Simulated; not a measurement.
# C6H18GeSi at 8 levels of theory: results, times and hardware

C6H18GeSi has 26 atoms, and is taken here as neutral and with spin multiplicity 1. A run at the MP2/def2-SVP level (224 basis functions) needed 5.0 s, on 4 threads of an Arm Neoverse V2, building on an earlier run. Every run below took under a minute.

Neighbour distances include: Ge–Si 2.41 Å, Ge–C 1.99 Å, C–C 1.53 Å, Si–H 1.51 Å. Single points, run with an electronic-structure code. Each one ran with 4 threads of an Arm Neoverse V2.

| Method | Basis | Energy (hartree) | Correlation energy (hartree) | HOMO–LUMO gap (eV) | Wall time | Notes |
| --- | --- | --- | --- | --- | --- | --- |
| LDA | def2-TZVP (379 functions) | −2599.44539 | – | 5.85 | 3.5 s | no search from other starts; started from an earlier run |
| PBE-D4 | def2-TZVP (379 functions) | −2605.27825 | – | 5.98 | 6.0 s | no search from other starts; started from an earlier run |
| r²SCAN-D4 | def2-TZVP (379 functions) | −2605.89100 | – | 6.49 | 12 s | no search from other starts; started from an earlier run |
| HF | 6-31G (130 functions) | −2601.49875 | – | 14.06 | 1.4 s | no search from other starts |
| B3LYP-D4 | 6-31G (130 functions) | −2605.65158 | – | 8.11 | 3.0 s | no search from other starts |
| PBE0-D4 | def2-TZVP (379 functions) | −2605.41133 | – | 7.87 | 12 s | no search from other starts; started from an earlier run |
| B2PLYP | 6-31G (130 functions) | −2604.58686 | – | – | 4.8 s | 20 frozen orbitals; density fitting; also forces |
| MP2 | def2-SVP (224 functions) | −2602.68535 | −1.21614 | – | 5.0 s | 20 frozen orbitals; no search from other starts; started from an earlier run |

At the same numerical settings on the same kind of machine, B3LYP-D4/6-31G took about 2.1 times as long as HF/6-31G. No ratio to HF/6-31G is drawn for PBE0-D4/def2-TZVP, B2PLYP/6-31G or MP2/def2-SVP, since the runs differ in settings.

The MP2/def2-SVP run was launched with `dft run in.yaml --threads 4 --pin off --events-out ev --progress --plain --max-ram 6963MiB`.

Times are wall-clock times, each measured once on a host shared with other jobs, which makes it rough. The times of the program are those of a development build of December 2026. Unless noted, its times include a search for a lower state from other starts. Results belong to these settings; their convergence is not shown here.
